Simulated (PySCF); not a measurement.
# C3H7NOS at 2 levels of theory: results, times and hardware

C3H7NOS (SMILES CON(C)C=S) has 13 atoms, and is taken here as neutral and with spin multiplicity 1. An NMR calculation at the PBE0/aug-pcSseg-1 level (226 basis functions) finished in 25 s in PySCF, on 1 thread of an Intel Xeon Platinum 8488C (Sapphire Rapids). Every run below took under a minute.

Neighbour distances include: C–S 1.64 Å, N–O 1.38 Å, C–O 1.43 Å, C–N 1.35 to 1.45 Å. NMR calculations, run with PySCF 2.14.0 (with in-house routines). Settings: density fitting. Each one ran with 1 thread of an Intel Xeon Platinum 8488C (Sapphire Rapids).

| Method | Basis | Mean C shielding (ppm) | Mean H shielding (ppm) | HOMO–LUMO gap (eV) | Wall time |
| --- | --- | --- | --- | --- | --- |
| revPBE | pcSseg-1 (144 functions) | 89.0 | 27.07 | 3.09 | 19 s |
| PBE0 | aug-pcSseg-1 (226 functions) | 87.6 | 26.85 | 5.12 | 25 s |

No ratio is drawn from the two times, since the runs differ in settings.

Times are wall-clock times, each measured once on a host shared with other jobs, which makes it rough. The results hold for the settings shown, and need not be converged.
